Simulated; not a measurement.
# Li16S5O3 at 2 levels of theory: results, times and hardware

The system is a periodic cell of composition Li16S5O3. A run at the HSE06 level (96 atoms, 1×1×1 k mesh) finished in 4.2 min, on 7 threads of an Arm Neoverse V2. Every run below took under ten minutes.

Cell: 96 atoms, space group P1, edges of 10.689 Å, angles of 90°, 12.72 Å³ per atom. Single point with forces, populations and analysis of states, computed with an electronic-structure code. Settings: plane waves to 420 eV with PAW; a 1×1×1 k mesh; no spin polarisation. HSE06 took 4.2 min on 7 threads of an Arm Neoverse V2. Result: gap 4.37 eV, largest force 0.081 eV/Å.

Starting cell: 96 atoms, space group P1, edges of 10.495 Å, angles of 90°, 12.04 Å³ per atom. Relaxation of the atoms and part of the cell, computed with an electronic-structure code. Further output: populations. Settings: plane waves to 420 eV with PAW; a 1×1×1 shifted k mesh; no spin polarisation; symmetry off. PBEsol took 6.0 min on 7 threads of an Arm Neoverse V2. Result: relaxed volume 12.72 Å³/atom, gap 3.60 eV.

The HSE06 run was launched with `dft run in.yaml --threads 7 --pin off --max-ram 13300MiB --runs-dir r --events-out ev --progress --plain`.

Times are wall-clock times, each measured once on a host shared with other jobs, which makes it rough. The program was a development build of December 2026, and later builds may differ in speed. Gaps are read on the k mesh, which can miss the band edges. The results hold for the settings shown, and need not be converged.
